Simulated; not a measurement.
# Timings for C2H5Cl2Ga: PBEsol and B3LYP

C2H5Cl2Ga has 10 atoms, and is taken here as neutral and with spin multiplicity 3, which need not be its ground state. A run at the B3LYP-D3(BJ)-ATM/ANO-RCC-VTZP level (241 basis functions) took 3.6 min, on 4 threads of an Arm Neoverse V1. Every run below took under five minutes.

Neighbour distances include: Ga–Cl 2.80 Å, Ga–C 2.01 Å, C–Cl 1.77 to 1.82 Å, C–C 1.50 Å. Single points, run with an electronic-structure code. Each one ran with 4 threads of an Arm Neoverse V1.

| Method | Basis | Energy (hartree) | Dipole (D) | Wall time | Notes |
| --- | --- | --- | --- | --- | --- |
| PBEsol | def2-TZVP (214 functions) | −2920.40498 | – | 31 s | unrestricted |
| B3LYP-D3(BJ)-ATM | ANO-RCC-VTZP (241 functions) | −2946.34012 | 3.31 | 3.6 min | restricted open-shell; density fitting; also forces |

No ratio is drawn from the two times, since the runs differ in settings.

The B3LYP-D3(BJ)-ATM/ANO-RCC-VTZP run was launched with `dft run in.yaml --threads 4 --pin off --events-out ev --progress --plain --max-ram 10444MiB`.

Times are wall-clock times, each measured once on a shared host, where other jobs can slow it. The times of the program are those of a development build of December 2026. Unless noted, its times include a search for a lower state from other starts. Results belong to these settings; their convergence is not shown here.
